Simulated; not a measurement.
# What PBE and CCSD(T) cost for C4H12Sn

C4H12Sn has 17 atoms, and is taken here as neutral and with spin multiplicity 1. A run at the CCSD(T)/def2-SVP level (142 basis functions) finished in 34 s, on 4 threads of an Intel Xeon at 2.7 GHz, building on an earlier run. Every run below took under a minute.

Neighbour distances: Sn–C 2.18 Å, C–C 1.53 to 1.54 Å, Sn–H 1.73 Å, C–H 1.11 Å. Single points, computed with an electronic-structure code. Settings: no search from other starts; core potential. Each run used 4 threads of an Intel Xeon at 2.7 GHz.

| Method | Basis | Energy (hartree) | Correlation energy (hartree) | HOMO–LUMO gap (eV) | Wall time | Notes |
| --- | --- | --- | --- | --- | --- | --- |
| BLYP-D4 | def2-TZVP (246 functions) | −373.83693 | – | 6.01 | 3.0 s | started from an earlier run |
| PBE-D4 | def2-TZVP (246 functions) | −373.74536 | – | 6.10 | 2.8 s | started from an earlier run |
| r²SCAN-D3(BJ) | def2-SVPD (208 functions) | −373.77960 | – | – | 6.5 s |  |
| HF | def2-TZVP (246 functions) | −371.83286 | – | 12.97 | 2.8 s | started from an earlier run |
| PBE0-D4 | def2-TZVP (246 functions) | −373.78976 | – | 7.99 | 4.7 s | started from an earlier run |
| r²SCANh-D4 | def2-TZVP (246 functions) | −373.93776 | – | 7.43 | 6.0 s | started from an earlier run |
| MP2 | def2-TZVP (246 functions) | −372.84920 | −1.01633 | – | 6.0 s | 8 frozen orbitals; started from an earlier run |
| RPA@PBE | def2-TZVP (246 functions) | −373.43331 | −1.65993 | – | 12 s | 8 frozen orbitals; started from an earlier run |
| CCSD(T) | def2-SVP (142 functions) | −372.46669 | −0.80919 | – | 34 s | 8 frozen orbitals; started from an earlier run |

No ratio to PBE-D4/def2-TZVP is drawn for the higher levels, because of different settings or a start from an earlier run.

The CCSD(T)/def2-SVP run was launched with `dft run in.yaml --threads 4 --pin off --events-out ev --progress --plain --max-ram 4787MiB`.

Each time is the wall time of a single run on a host shared with other jobs, which makes it rough. The program was a development build of December 2026, and later builds may differ in speed. Results belong to these settings; their convergence is not shown here.
